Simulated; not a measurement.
Timings for Si2H2OCl: HF and r²SCAN

Si2H2OCl (SMILES Cl[SiH]1O[SiH]1) has 6 atoms, and is taken here as neutral and with spin multiplicity 2. A run at the r²SCAN-D4/def2-SVP level (78 basis functions) needed 9.0 s, on 1 thread of an Intel Xeon at 2.5 GHz (Skylake/Cascade Lake). Every run below took under ten seconds.

Neighbour distances: Si–Cl 2.05 Å, Si–Si 2.31 Å, Si–O 1.66 to 1.72 Å, Si–H 1.46 to 1.48 Å. Single points, computed with an electronic-structure code. Settings: unrestricted. Each run used 1 thread of an Intel Xeon at 2.5 GHz (Skylake/Cascade Lake).

Method     Basis                    Energy (hartree)  Wall time  Notes
r²SCAN-D4  def2-SVP (78 functions)  −1115.10669       9.0 s      no search from other starts
HF         STO-3G (34 functions)    −1100.75658       1.7 s

No ratio is drawn from the two times, since the runs differ in settings.

The r²SCAN-D4/def2-SVP run was launched with:
    dft run input.yaml --threads 1 --pin off --max-ram 2610MiB --events-out events.jsonl --progress --plain --runs-dir runs

Times are wall-clock times, each measured once on a shared host, where other jobs can slow it. The times of the program are those of a development build of December 2026. Unless noted, its times include a search for a lower state from other starts. Results belong to these settings; their convergence is not shown here.
